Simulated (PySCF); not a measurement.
# What ωB97X and PBE0 cost for C3H2F3O

C3H2F3O (SMILES C=C([O-])C(F)(F)F) has 9 atoms, and is taken here with a charge of −1 and with spin multiplicity 1. An NMR calculation at the PBE0/pcSseg-1 level (129 basis functions) took 8.6 s in PySCF, on 1 thread of an Arm Neoverse V1. Every run below took under a minute.

Neighbour distances: C–F 1.35 to 1.36 Å, C–O 1.26 Å, C–C 1.38 to 1.55 Å, C–H 1.09 Å. NMR calculation, run with PySCF 2.14.0 (with in-house routines). Settings: pcSseg-1 (129 functions); density fitting. PBE0 took 8.6 s on 1 thread of an Arm Neoverse V1. Result: mean C shielding 67.4 ppm, mean H shielding 28.64 ppm, HOMO–LUMO gap 6.45 eV.

The geometry is the same as above. Single point, computed with PySCF 2.14.0 (with in-house routines). Settings: ma-def2-TZVP (257 functions); density fitting. ωB97X-D3(BJ) took 15 s on 1 thread of an Arm Neoverse V1. Result: energy −490.59959 hartree, HOMO–LUMO gap 7.31 eV.

Each time is the wall time of a single run on a host shared with other jobs, which makes it rough. The results hold for the settings shown, and need not be converged.
